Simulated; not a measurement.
# GaSiH2O: results and run times by method

GaSiH2O has 5 atoms, and is taken here with a charge of +1 and with spin multiplicity 1. A run at the CCSD(T)/def2-TZVPP level (149 basis functions) needed 9.9 s, on 2 threads of an Intel Xeon 6975P-C (Granite Rapids). Every run below took under a minute.

Neighbour distances: Ga–O 2.26 Å, Si–O 1.70 Å, Si–H 1.60 Å, O–H 0.97 Å. Single points, run with an electronic-structure code. Hardware for each run: 2 threads of an Intel Xeon 6975P-C (Granite Rapids).

| Method | Basis | Energy (hartree) | Correlation energy (hartree) | HOMO–LUMO gap (eV) | Wall time | Notes |
| --- | --- | --- | --- | --- | --- | --- |
| PBE0 | def2-TZVPD (155 functions) | −2290.12165 | – | 4.89 | 2.5 s | also forces |
| CCSD(T) | def2-TZVPP (149 functions) | −2288.61544 | −0.57184 | – | 9.9 s | 15 frozen orbitals |

No ratio is drawn from the two times, since the runs differ in settings.

Another geometry was used too. Neighbour distances: Ga–O 2.15 Å, Si–O 1.73 Å, Si–H 1.51 Å, O–H 0.96 Å. Single point, computed with an electronic-structure code. Settings: def2-SVP (74 functions); no search from other starts. r²SCAN-D4 took 0.77 s on 2 threads of an Intel Xeon 6975P-C (Granite Rapids). Result: energy −2290.05218 hartree, HOMO–LUMO gap 3.08 eV.

The CCSD(T)/def2-TZVPP run was launched with `dft run input.yaml --threads 2 --pin off --max-ram 4350MiB --events-out events.jsonl --progress --plain --runs-dir runs`.

Times are wall-clock times, each measured once on a shared host, where other jobs can slow it. The times of the program are those of a development build of December 2026. Unless noted, its times include a search for a lower state from other starts. The results hold for the settings shown, and need not be converged.
